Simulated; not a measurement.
C3H7ClSi: results and run times by method

C3H7ClSi (SMILES CC1(Cl)C[SiH2]1) has 12 atoms, and is taken here as neutral and with spin multiplicity 1. A run at the CCSD(T)/def2-TZVPP level (275 basis functions) took 2.1 min, on 4 threads of an Intel Xeon Platinum 8488C (Sapphire Rapids). Every run below took under five minutes.

Neighbour distances include: C–Cl 1.78 Å, Si–C 1.85 to 1.86 Å, C–C 1.50 to 1.54 Å, Si–H 1.48 Å. Single points, computed with an electronic-structure code. Each run used 4 threads of an Intel Xeon Platinum 8488C (Sapphire Rapids).

Method     Basis                       Energy (hartree)  Correlation energy (hartree)  HOMO–LUMO gap (eV)  Dipole (D)  Wall time  Notes
PBE-D4     def2-TZVPP (275 functions)  −867.75634        –                             4.69                1.81        2.5 s      also forces
r²SCAN-D4  def2-TZVPP (275 functions)  −868.12165        –                             5.16                1.95        3.9 s      also forces
B3LYP-D4   def2-TZVPP (275 functions)  −868.30585        –                             6.26                1.95        6.5 s      also forces
PBE0-D4    def2-TZVPP (275 functions)  −867.83979        –                             6.68                –           3.6 s
ωB97X-V    def2-TZVPP (275 functions)  −868.10421        –                             10.93               –           8.5 s
B2PLYP     def2-TZVPP (275 functions)  −867.88231        –                             –                   –           6.5 s      13 frozen orbitals
MP2        def2-QZVPP (521 functions)  −867.04350        −0.88981                      –                   –           29 s       13 frozen orbitals
CCSD(T)    def2-TZVPP (275 functions)  −867.04962        −0.92312                      –                   –           2.1 min    13 frozen orbitals

With matching settings and hardware, r²SCAN-D4/def2-TZVPP took about 1.6 times as long as PBE-D4/def2-TZVPP, and B3LYP-D4/def2-TZVPP about 2.6 times. No ratio to PBE-D4/def2-TZVPP is drawn for the other higher levels, since the runs differ in settings.

The CCSD(T)/def2-TZVPP run was launched with:
    dft run in.yaml --threads 4 --pin off --events-out ev --progress --plain --max-ram 10444MiB

Times are wall-clock times, each measured once on a host shared with other jobs, which makes it rough. The program was a development build of December 2026, and later builds may differ in speed. Unless noted, its times include a search for a lower state from other starts. Results belong to these settings; their convergence is not shown here.
